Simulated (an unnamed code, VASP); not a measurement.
# CaAuH3 at 2 levels of theory: results, times and hardware

The system is a crystal of composition CaAuH3. A relaxation of cell and atoms at the r²SCAN+rVV10 level (5 atoms, 8×8×8 k mesh) finished in 44 min in VASP, with 1 MPI rank on an AMD EPYC (Zen 5).

Starting cell: 5 atoms, space group I4mm, edges of 5.183 Å, angles of 137.6°, 137.6° and 61.5°, 12.51 Å³ per atom. Relaxation of cell and atoms, run with VASP 6.6.1. Settings: plane waves to 550 eV with PAW (Au, Ca_sv, H); an 8×8×8 k mesh; no spin polarisation. r²SCAN+rVV10 took 44 min with 1 MPI rank on an AMD EPYC (Zen 5). Result: relaxed volume 12.65 Å³/atom, no gap.

The time of r²SCAN+rVV10 includes a first relaxation with PBE, which took 5.9 min.

Starting cell: 5 atoms, space group I4mm, edges of 5.663 Å, angles of 137.2°, 137.2° and 62.2°, 16.60 Å³ per atom. Relaxation of cell and atoms, run with the unnamed code. Settings: plane waves to 420 eV with PAW; an 8×8×8 k mesh; no spin polarisation. PBEsol result: relaxed volume 12.51 Å³/atom, no gap.

Each step of the r²SCAN+rVV10 run was launched with `mpirun -np 1 vasp_std > vasp.out`.

Times are wall-clock times, each measured once on a shared host, where other jobs can slow it. Results belong to these settings; their convergence is not shown here.
